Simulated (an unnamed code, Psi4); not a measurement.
# CH6NPSi: PBE and MP2

CH6NPSi has 10 atoms, and is taken here with a charge of −1 and with spin multiplicity 2. A run at the MP2/def2-SVPD level (136 basis functions) finished in 6.6 s in Psi4, on 1 thread of an Intel Xeon Platinum 8259CL (Cascade Lake).

Neighbour distances include: Si–P 2.26 Å, P–N 1.74 Å, Si–C 1.90 Å, C–N 1.47 Å. Single point, run with the unnamed code. Settings: def2-SVP (94 functions); restricted open-shell; scalar-relativistic; PBE-D4. Result: energy −727.84177 hartree.

Another geometry was used too. Neighbour distances include: Si–P 2.29 Å, P–N 1.78 Å, Si–C 1.92 Å, C–N 1.48 Å. Single point, computed with Psi4 1.11. Settings: def2-SVPD (136 functions); unrestricted; density fitting; density fitting for correlation. MP2 (12 frozen orbitals) took 6.6 s on 1 thread of an Intel Xeon Platinum 8259CL (Cascade Lake). Result: energy −725.68980 hartree, correlation energy −0.57689 hartree.

The highest filled level lies above zero in at least one run, where the extra charge is then held only by the finite basis.

The MP2/def2-SVPD run was launched with `psi4 calc.dat calc.out -n 1`.

Times are wall-clock times, each measured once on a shared host, where other jobs can slow it. The results hold for the settings shown, and need not be converged.
